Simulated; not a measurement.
How long does CCSD(T) take for C5H5F2NS?

C5H5F2NS (SMILES FC(F)Cc1cncs1) has 14 atoms, and is taken here as neutral and with spin multiplicity 1. A run at the CCSD(T)/def2-SVP level (155 basis functions) needed 54 s, on 4 threads of an Arm Neoverse V2. Every run below took under a minute.

Neighbour distances include: C–S 1.74 Å, C–F 1.36 Å, C–N 1.30 to 1.36 Å, C–C 1.38 to 1.52 Å. Single points, run with an electronic-structure code. Hardware for each run: 4 threads of an Arm Neoverse V2.

Method   Basis                       Energy (hartree)  Correlation energy (hartree)  Wall time  Notes
MP2      def2-TZVPP (360 functions)  −844.95809        −1.67243                      12 s       13 frozen orbitals
CCSD(T)  def2-SVP (155 functions)    −844.03509        −1.41672                      54 s       13 frozen orbitals

No ratio is drawn from the two times, since the runs differ in settings.

Another geometry was used too. Neighbour distances include: C–S 1.73 Å, C–F 1.35 Å, C–N 1.28 to 1.35 Å, C–C 1.36 to 1.53 Å. Single point, run with an electronic-structure code. Settings: def2-SVP (155 functions); no search from other starts. r²SCAN-D4 took 2.1 s on 4 threads of an Arm Neoverse V2. Result: energy −845.45369 hartree.

The CCSD(T)/def2-SVP run was launched with:
    dft run input.yaml --threads 4 --pin off --max-ram 7830MiB --events-out events.jsonl --progress --plain --runs-dir runs

Times are wall-clock times, each measured once on a host shared with other jobs, which makes it rough. The program was a development build of December 2026, and later builds may differ in speed. Unless noted, its times include a search for a lower state from other starts. Results belong to these settings; their convergence is not shown here.
